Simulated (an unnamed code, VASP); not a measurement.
# What HSE06 cost for In3Ga5As8

The system is an interface cell of composition In3Ga5As8. A run at the HSE06 level (16 atoms, 4×4×1 k mesh) needed 22 s in the unnamed code, on one NVIDIA GB300 GPU and 8 threads of an Arm Neoverse V2.

Cell: 16 atoms, edges of 4.304, 4.304 and 22.214 Å, angles of 90°. Single points with forces, populations and analysis of states, run with the unnamed code. Settings: a 4×4×1 k mesh; no spin polarisation. Each run used one NVIDIA GB300 GPU and 8 threads of an Arm Neoverse V2.

| Method | Basis | Gap (eV) | Largest force (eV/Å) | Wall time |
| --- | --- | --- | --- | --- |
| r²SCAN | PAW, 500 eV | 0.02 | 0.031 | 3.3 s |
| HSE06 | PAW, 420 eV | 0.29 | 0.010 | 22 s |

No ratio is drawn from the two times, since the runs differ in settings.

The cell is the same as above. Single points with forces and stress, computed with VASP 6.6.1. Settings: no spin polarisation. Hardware for each run: 1 MPI rank on an AMD EPYC (Zen 5).

| Method | Basis | k mesh | Gap (eV) | Largest force (eV/Å) |
| --- | --- | --- | --- | --- |
| PBEsol | PAW (As, Ga_d, In_d), 400 eV | 6×6×1 | 0.30 | 0.010 |
| r²SCAN | PAW (As, Ga_d, In_d), 440 eV | 4×4×1 | 0.03 | 0.030 |

The HSE06 run was launched with `dft run in.yaml --threads 8 --pin off --max-ram 118750MiB --runs-dir r --events-out ev --progress --plain --backend cuda --devices 0,`.

Times are wall-clock times, each measured once on a shared host, where other jobs can slow it. Other jobs may have used the GPU too. The unnamed code was a development build of December 2026, and later builds may differ in speed. Gaps lie between the cell's highest filled and lowest empty level on the k mesh. Results belong to these settings; their convergence is not shown here.
